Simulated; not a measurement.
# SiO2 at 12 levels of theory: results, times and hardware

SiO2 has 3 atoms, and is taken here with a charge of +1 and with spin multiplicity 2. A run at the CCSDT(Q)/cc-pVTZ level (94 basis functions) finished in 54 s, on one NVIDIA H100 GPU and 2 threads of an AMD EPYC 7R13 (Zen 3).

Neighbour distances: Si–O 1.71 Å, O–O 1.34 Å. Single points, run with an electronic-structure code. Settings: unrestricted.

| Method | Basis | Energy (hartree) | Correlation energy (hartree) | Wall time | Hardware | Notes |
| --- | --- | --- | --- | --- | --- | --- |
| BLYP | cc-pVTZ (94 functions) | −439.53575 | – | 4.4 s | 1 × NVIDIA H100 + 2 threads, AMD EPYC 7R13 (Zen 3) |  |
| PBE | cc-pVTZ (94 functions) | −439.23573 | – | 14 s | 1 × NVIDIA H100 + 2 threads, AMD EPYC 7R13 (Zen 3) |  |
| r²SCAN | cc-pVTZ (94 functions) | −439.42338 | – | 9.5 s | 1 × NVIDIA H100 + 2 threads, AMD EPYC 7R13 (Zen 3) |  |
| HF | cc-pVTZ (94 functions) | −438.29179 | – | 6.5 s | 1 thread, AMD EPYC 7R13 (Zen 3) |  |
| B3LYP | cc-pVTZ (94 functions) | −439.54528 | – | 6.0 s | 1 × NVIDIA H100 + 2 threads, AMD EPYC 7R13 (Zen 3) |  |
| PBE0 | cc-pVTZ (94 functions) | −439.24298 | – | 7.0 s | 1 × NVIDIA H100 + 2 threads, AMD EPYC 7R13 (Zen 3) |  |
| ωB97M-V | cc-pVTZ (94 functions) | −439.48152 | – | 6.5 s | 1 × NVIDIA H100 + 2 threads, AMD EPYC 7R13 (Zen 3) |  |
| B2PLYP | cc-pVTZ (94 functions) | −439.31821 | – | 8.5 s | 1 × NVIDIA H100 + 2 threads, AMD EPYC 7R13 (Zen 3) | 7 frozen orbitals |
| RPA@PBE | cc-pVTZ (94 functions) | −439.05917 | −0.82594 | 6.5 s | 1 × NVIDIA H100 + 2 threads, AMD EPYC 7R13 (Zen 3) | 7 frozen orbitals |
| CCSD(T) | cc-pVTZ (94 functions) | −438.82851 | −0.53671 | 5.5 s | 1 × NVIDIA H100 + 2 threads, AMD EPYC 7R13 (Zen 3) | 7 frozen orbitals |
| CCSD(T) | def2-QZVPP (184 functions) | −438.88274 | −0.57217 | 2.9 min | 4 threads, Arm Neoverse V1 | 7 frozen orbitals |
| CCSDT(Q) | cc-pVTZ (94 functions) | −438.83125 | −0.53945 | 54 s | 1 × NVIDIA H100 + 2 threads, AMD EPYC 7R13 (Zen 3) | 7 frozen orbitals |

No ratio to PBE/cc-pVTZ is drawn for the higher levels, because of different hardware or settings or searches for a lower state. CCSDT(Q)/cc-pVTZ lies 2.74 millihartree below CCSD(T)/cc-pVTZ.

Another geometry was used too. Neighbour distances: Si–O 1.54 Å, O–O 1.30 Å. Single points, run with an electronic-structure code. Settings: cc-pVDZ (46 functions); unrestricted. Each one ran with 1 thread of an Arm Neoverse N1.

| Method | Energy (hartree) | Correlation energy (hartree) | Wall time | Notes |
| --- | --- | --- | --- | --- |
| PBE | −439.17918 | – | 4.7 s |  |
| MP2 | −438.62688 | −0.39503 | 3.9 s | no frozen orbitals; also forces |

No ratio is drawn from the two times, since the runs differ in settings.

The CCSDT(Q)/cc-pVTZ run was launched with `dft run in.yaml --threads 2 --pin off --events-out ev --progress --plain --max-ram 16896MiB --backend cuda --devices 0, --max-vram 18GiB`.

Times are wall-clock times, each measured once on a shared host, where other jobs can slow it. Other jobs may have used the GPU too. The program was a development build of December 2026, and later builds may differ in speed. Unless noted, its times include a search for a lower state from other starts. Results belong to these settings; their convergence is not shown here.
